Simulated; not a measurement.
# CH5BOSi: results and run times by method

CH5BOSi has 9 atoms, and is taken here as neutral and with spin multiplicity 1. A run at the CCSD(T)/def2-TZVPP level (205 basis functions) finished in 81 s, on 2 threads of an Arm Neoverse V1. Every run below took under five minutes.

Neighbour distances include: Si–O 1.97 Å, B–O 1.21 Å, B–C 1.52 Å, Si–H 1.52 Å. Single points, computed with an electronic-structure code. Settings: def2-TZVPP (205 functions). Each run used 2 threads of an Arm Neoverse V1.

| Method | Energy (hartree) | Correlation energy (hartree) | HOMO–LUMO gap (eV) | Wall time | Notes |
| --- | --- | --- | --- | --- | --- |
| PBE-D4 | −430.41760 | – | – | 2.5 s |  |
| r²SCAN-D4 | −430.63339 | – | – | 4.8 s |  |
| B3LYP-D4 | −430.78738 | – | – | 3.1 s |  |
| PBE0-D4 | −430.45380 | – | 4.40 | 3.2 s |  |
| ωB97M-V | −430.66378 | – | – | 9.5 s |  |
| CCSD(T) | −430.00761 | −0.67939 | – | 81 s | 8 frozen orbitals |

On like hardware and at like settings, r²SCAN-D4 took about 1.9 times as long as PBE-D4, ωB97M-V about 3.9 times and CCSD(T) about 33 times.

The CCSD(T) run was launched with `dft run in.yaml --threads 2 --pin off --events-out ev --progress --plain --max-ram 4352MiB`.

Times are wall-clock times, each measured once on a shared host, where other jobs can slow it. The times of the program are those of a development build of December 2026. Unless noted, its times include a search for a lower state from other starts. Results belong to these settings; their convergence is not shown here.
